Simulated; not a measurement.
# Hf2S4: results and run times by method

Hf2S4 has 6 atoms, and is taken here as neutral and with spin multiplicity 1. A run at the CCSD(T)/def2-SVP level (136 basis functions) needed 26 s, on 4 threads of an Arm Neoverse V2, building on an earlier run. Every run below took under a minute.

Neighbour distances: Hf–Hf 3.35 Å, Hf–S 2.22 to 2.43 Å. Single points, run with an electronic-structure code. Settings: no search from other starts; core potential; started from an earlier run. Each run used 4 threads of an Arm Neoverse V2.

| Method | Basis | Energy (hartree) | Correlation energy (hartree) | HOMO–LUMO gap (eV) | Dipole (D) | Wall time | Notes |
| --- | --- | --- | --- | --- | --- | --- | --- |
| PBE-D4 | def2-TZVP (228 functions) | −1688.50432 | – | 1.64 | 9.52 | 4.0 s | also forces |
| revPBE-D4 | def2-TZVP (228 functions) | −1688.95779 | – | 1.71 | – | 3.4 s |  |
| r²SCAN-D4 | def2-TZVP (228 functions) | −1689.06906 | – | 2.12 | – | 9.5 s |  |
| PBE0-D4 | def2-TZVP (228 functions) | −1688.55002 | – | 3.27 | – | 7.5 s |  |
| ωB97X-V | def2-TZVP (228 functions) | −1688.80221 | – | 7.03 | – | 15 s |  |
| CCSD(T) | def2-SVP (136 functions) | −1685.81507 | −1.01589 | – | – | 26 s | 20 frozen orbitals |

No ratio to PBE-D4/def2-TZVP is drawn for the higher levels, since the runs differ in settings.

The CCSD(T)/def2-SVP run was launched with `dft run in.yaml --threads 4 --pin off --events-out ev --progress --plain --max-ram 4787MiB`.

Times are wall-clock times, each measured once on a shared host, where other jobs can slow it. The program was a development build of December 2026, and later builds may differ in speed. The results hold for the settings shown, and need not be converged.
